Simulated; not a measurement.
# TaH4O3Cl2F at 2 levels of theory: results, times and hardware

TaH4O3Cl2F has 11 atoms, and is taken here as neutral and with spin multiplicity 1. A geometry optimisation at the B3LYP-D4/def2-SVP level (144 basis functions) took 59 s, on 4 threads of an Arm Neoverse V2.

Neighbour distances at the start: Ta–Cl 2.29 to 2.40 Å, Ta–F 1.92 Å, Ta–O 1.89 to 1.90 Å, O–H 0.97 to 0.99 Å. No bond of normal length joins TaH2O2Cl2F and H2O, which come within 2.12 Å. Geometry optimisation, computed with an electronic-structure code. Settings: def2-SVP (144 functions); core potential. B3LYP-D4 took 59 s on 4 threads of an Arm Neoverse V2. Result: energy −1305.18954 hartree, dipole 5.06 D.

Neighbour distances at the start: Ta–Cl 2.37 to 2.38 Å, Ta–F 1.92 Å, Ta–O 1.87 to 1.88 Å, O–H 0.97 to 0.99 Å. No bond of normal length joins TaH2O2Cl2F and H2O, which come within 2.12 Å. Geometry optimisation, computed with an electronic-structure code. Settings: def2-SVP (144 functions); core potential. PBE-D4 took 51 s on 4 threads of an Arm Neoverse V1. Result: energy −1304.47225 hartree, dipole 3.05 D.

The B3LYP-D4 run was launched with `dft run input.yaml --threads 4 --pin off --max-ram 5120MiB --backend cpu --events-out ev --progress --plain --runs-dir out`.

Each time is the wall time of a single run on a host shared with other jobs, which makes it rough. The program was a development build of December 2026, and later builds may differ in speed. Unless noted, its times include a search for a lower state from other starts. The results hold for the settings shown, and need not be converged.
